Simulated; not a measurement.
C2H8BN: results and run times by method

C2H8BN has 12 atoms, and is taken here as neutral and with spin multiplicity 1. A run at the CCSD(T)/def2-TZVPP level (236 basis functions) finished in 71 s, on 4 threads of an Arm Neoverse V1. Every run below took under five minutes.

Neighbour distances: B–N 1.24 Å, B–C 1.53 Å, N–H 0.99 Å, C–H 1.09 Å. No bond of normal length joins CH4BN and CH4, which come within 2.95 Å. The geometry need not be a minimum. Single points, computed with an electronic-structure code. Hardware for each run: 4 threads of an Arm Neoverse V1.

Method     Basis                       Energy (hartree)  Correlation energy (hartree)  HOMO–LUMO gap (eV)  Wall time  Notes
LDA        def2-TZVPP (236 functions)  −159.18304        –                             –                   0.90 s
PBE-D4     def2-TZVPP (236 functions)  −160.48703        –                             –                   1.4 s
B97M-V     def2-TZVPP (236 functions)  −160.71814        –                             –                   6.0 s
r²SCAN-D4  def2-TZVPP (236 functions)  −160.61070        –                             –                   2.7 s
HF         STO-3G (28 functions)       −157.57746        –                             –                   0.10 s
B3LYP-D4   def2-TZVPP (236 functions)  −160.74227        –                             –                   1.8 s
PBE0-D4    def2-TZVPP (236 functions)  −160.51085        –                             8.71                1.8 s
ωB97M-V    def2-TZVPP (236 functions)  −160.62157        –                             –                   6.0 s
B2PLYP     def2-TZVPP (236 functions)  −160.56609        –                             –                   3.2 s      4 frozen orbitals
MP2        def2-QZVPP (468 functions)  −160.34003        −0.71875                      –                   15 s       4 frozen orbitals
RPA@PBE    def2-TZVPP (236 functions)  −160.71954        −1.14040                      –                   4.3 s      4 frozen orbitals
CCSD(T)    def2-TZVPP (236 functions)  −160.35780        −0.74456                      –                   71 s       4 frozen orbitals

At the same numerical settings on the same kind of machine, B2PLYP/def2-TZVPP took about 2.3 times as long as PBE-D4/def2-TZVPP, RPA@PBE/def2-TZVPP about 3.0 times and CCSD(T)/def2-TZVPP about 51 times. No ratio to PBE-D4/def2-TZVPP is drawn for MP2/def2-QZVPP, since the runs differ in settings.

The CCSD(T)/def2-TZVPP run was launched with:
    dft run in.yaml --threads 4 --pin off --events-out ev --progress --plain --max-ram 9574MiB

Each time is the wall time of a single run on a shared host, where other jobs can slow it. The program was a development build of December 2026, and later builds may differ in speed. Unless noted, its times include a search for a lower state from other starts. Results belong to these settings; their convergence is not shown here.
